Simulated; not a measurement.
# C2H5FZn at 2 levels of theory: results, times and hardware

C2H5FZn (SMILES C[CH2][Zn][F]) has 9 atoms, and is taken here as neutral and with spin multiplicity 3, which need not be its ground state. A run at the PBE0/def2-TZVPD level (210 basis functions) needed 13 s, on 2 threads of an Arm Neoverse V2. Every run below took under a minute.

Neighbour distances: Zn–F 1.75 Å, Zn–C 1.94 Å, C–C 1.53 Å, C–H 1.10 Å. Single point, computed with an electronic-structure code. Settings: def2-TZVPD (210 functions); unrestricted. PBE0 took 13 s on 2 threads of an Arm Neoverse V2. Result: energy −1957.91809 hartree.

Another geometry was used too. Neighbour distances: Zn–F 1.74 Å, Zn–C 2.01 Å, C–C 1.52 Å, C–H 1.08 to 1.09 Å. Single point, computed with an electronic-structure code. Settings: def2-SVP (98 functions); unrestricted; no search from other starts. r²SCAN-D4 took 3.6 s on 2 threads of an Arm Neoverse V2. Result: energy −1957.82545 hartree.

The PBE0/def2-TZVPD run was launched with `dft run input.yaml --threads 2 --pin off --max-ram 4350MiB --events-out events.jsonl --progress --plain --runs-dir runs`.

Times are wall-clock times, each measured once on a shared host, where other jobs can slow it. The times of the program are those of a development build of December 2026. Unless noted, its times include a search for a lower state from other starts. Results belong to these settings; their convergence is not shown here.
